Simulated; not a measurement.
# Timings for C4H8FN: BHLYP and PBE0

C4H8FN (SMILES C=NC(C)(C)F) has 14 atoms, and is taken here as neutral and with spin multiplicity 1. A geometry optimisation at the PBE0/def2-SVP level (124 basis functions) needed 39 s, on 2 threads of an Intel Xeon Platinum 8375C (Ice Lake). Every run below took under five minutes.

Neighbour distances at the start: C–F 1.37 Å, C–N 1.27 to 1.48 Å, C–C 1.44 to 1.55 Å, C–H 1.05 to 1.17 Å. Geometry optimisations, computed with an electronic-structure code.

| Method | Basis | Energy (hartree) | Dipole (D) | Wall time | Hardware |
| --- | --- | --- | --- | --- | --- |
| BHLYP-D4 | 6-31G* (106 functions) | −311.65797 | 0.13 | 74 s | 2 threads, Intel Xeon at 2.5 GHz (Skylake/Cascade Lake) |
| PBE0 | def2-SVP (124 functions) | −311.23994 | 0.26 | 39 s | 2 threads, Intel Xeon Platinum 8375C (Ice Lake) |

No ratio is drawn from the two times, since the runs differ in hardware and settings.

The PBE0/def2-SVP run was launched with `dft run input.yaml --threads 2 --pin off --max-ram 3072MiB --backend cpu --events-out ev --progress --plain --runs-dir out`.

Times are wall-clock times, each measured once on a shared host, where other jobs can slow it. The program was a development build of December 2026, and later builds may differ in speed. Unless noted, its times include a search for a lower state from other starts. The results hold for the settings shown, and need not be converged.
